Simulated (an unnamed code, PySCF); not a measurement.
# C4H5B: results and run times by method

C4H5B (SMILES BC=CC#C) has 10 atoms, and is taken here as neutral and with spin multiplicity 1. A run at the MP2/def2-TZVPP level (225 basis functions) took 3.0 s in the unnamed code, on 2 threads of an Intel Xeon 6975P-C (Granite Rapids).

Neighbour distances: C–C 1.22 to 1.42 Å, B–C 1.54 Å, C–H 1.07 to 1.10 Å, B–H 1.21 Å. Single points, computed with the unnamed code. Each run used 2 threads of an Intel Xeon 6975P-C (Granite Rapids).
- PBE0 (def2-TZVPD, 230 functions; also forces): 3.9 s; energy −179.99850 hartree, HOMO–LUMO gap 5.03 eV, dipole 1.59 D
- MP2 (def2-TZVPP, 225 functions; 5 frozen orbitals): 3.0 s; energy −179.74674 hartree, correlation energy −0.71623 hartree
- CCSD(T) (def2-SVP, 95 functions; 5 frozen orbitals): 3.9 s; energy −179.49525 hartree, correlation energy −0.66305 hartree

No ratio to PBE0/def2-TZVPD is drawn for MP2/def2-TZVPP or CCSD(T)/def2-SVP, since the runs differ in settings.

Another geometry was used too. Neighbour distances: C–C 1.21 to 1.42 Å, B–C 1.54 Å, C–H 1.07 to 1.10 Å, B–H 1.21 Å. NMR calculations, computed with PySCF 2.14.0 (with in-house routines). Settings: pcSseg-2 (250 functions); density fitting. Hardware for each run: 1 thread of an Arm Neoverse V1.
- PBE: mean C shielding 51.7 ppm, mean H shielding 24.62 ppm, HOMO–LUMO gap 3.14 eV
- B3LYP: mean C shielding 53.4 ppm, mean H shielding 25.02 ppm, HOMO–LUMO gap 4.58 eV

Another geometry was used too. Neighbour distances: C–C 1.20 to 1.40 Å, B–C 1.54 Å, C–H 1.05 to 1.09 Å, B–H 1.17 Å. Single point, run with the unnamed code. Settings: def2-SVP (95 functions); no search from other starts. r²SCAN-D4 took 2.4 s on 2 threads of an Intel Xeon at 2.5 GHz (Skylake/Cascade Lake). Result: energy −179.91342 hartree.

The MP2/def2-TZVPP run was launched with `dft run input.yaml --threads 2 --pin off --max-ram 5220MiB --events-out events.jsonl --progress --plain --runs-dir runs`.

Times are wall-clock times, each measured once on a host shared with other jobs, which makes it rough. The unnamed code was a development build of December 2026, and later builds may differ in speed. Unless noted, its times include a search for a lower state from other starts. Results belong to these settings; their convergence is not shown here.
